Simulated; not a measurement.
# C5H6AlF3: results and run times by method

C5H6AlF3 (SMILES [CH][C][Al-]1([CH3])[CH2]C(F)(F)[F+]1) has 15 atoms, and is taken here as neutral and with spin multiplicity 1. A run at the CCSD(T)/def2-SVP level (160 basis functions) took 2.0 min, on 2 threads of an Arm Neoverse V1. Every run below took under five minutes.

Neighbour distances include: Al–F 2.10 Å, Al–C 1.92 to 2.01 Å, C–F 1.32 to 1.46 Å, C–C 1.22 to 1.48 Å. Single points, computed with an electronic-structure code. Each run used 2 threads of an Arm Neoverse V1.

| Method | Basis | Energy (hartree) | Correlation energy (hartree) | Wall time | Notes |
| --- | --- | --- | --- | --- | --- |
| MP2 | def2-TZVPP (374 functions) | −734.88991 | −1.62347 | 24 s | 13 frozen orbitals |
| CCSD(T) | def2-SVP (160 functions) | −733.95490 | −1.36425 | 2.0 min | 13 frozen orbitals |

No ratio is drawn from the two times, since the runs differ in settings.

Another geometry was used too. Neighbour distances include: Al–F 2.18 Å, Al–C 1.94 to 2.05 Å, C–F 1.34 to 1.40 Å, C–C 1.21 to 1.49 Å. Single point, run with an electronic-structure code. Settings: def2-SVP (160 functions); no search from other starts. r²SCAN-D4 took 4.5 s on 2 threads of an Arm Neoverse V1. Result: energy −735.35564 hartree, HOMO–LUMO gap 5.49 eV.

The CCSD(T)/def2-SVP run was launched with `dft run input.yaml --threads 2 --pin off --max-ram 5220MiB --events-out events.jsonl --progress --plain --runs-dir runs`.

Times are wall-clock times, each measured once on a shared host, where other jobs can slow it. The program was a development build of December 2026, and later builds may differ in speed. Unless noted, its times include a search for a lower state from other starts. Results belong to these settings; their convergence is not shown here.
